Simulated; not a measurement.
# Timings for ScGa7N8: r²SCAN and HSE06

The system is a periodic cell of composition ScGa7N8. A run at the HSE06 level (96 atoms, 1×1×1 k mesh) finished in 48 s, on one NVIDIA GB300 GPU and 8 threads of an Arm Neoverse V2. Every run below took under a minute.

Cell: 96 atoms, space group P1, edges of 9.667, 11.163 and 10.412 Å, angles of 90°, 11.70 Å³ per atom. Single points with forces, populations and analysis of states, run with an electronic-structure code. Settings: a 1×1×1 k mesh; no spin polarisation. Each run used one NVIDIA GB300 GPU and 8 threads of an Arm Neoverse V2.
- r²SCAN (plane waves to 500 eV with PAW): 5.7 s; gap 2.65 eV, largest force 0.243 eV/Å
- HSE06 (plane waves to 420 eV with PAW): 48 s; gap 3.49 eV, largest force 0.182 eV/Å

No cost ratio is given, since the runs differ in settings.

The HSE06 run was launched with `dft run in.yaml --threads 8 --pin off --max-ram 118750MiB --runs-dir r --events-out ev --progress --plain --backend cuda --devices 0,`.

Times are wall-clock times, each measured once on a host shared with other jobs, which makes it rough. Other jobs may have used the GPU too. The times of the program are those of a development build of December 2026. Gaps are read on the k mesh, which can miss the band edges. The results hold for the settings shown, and need not be converged.
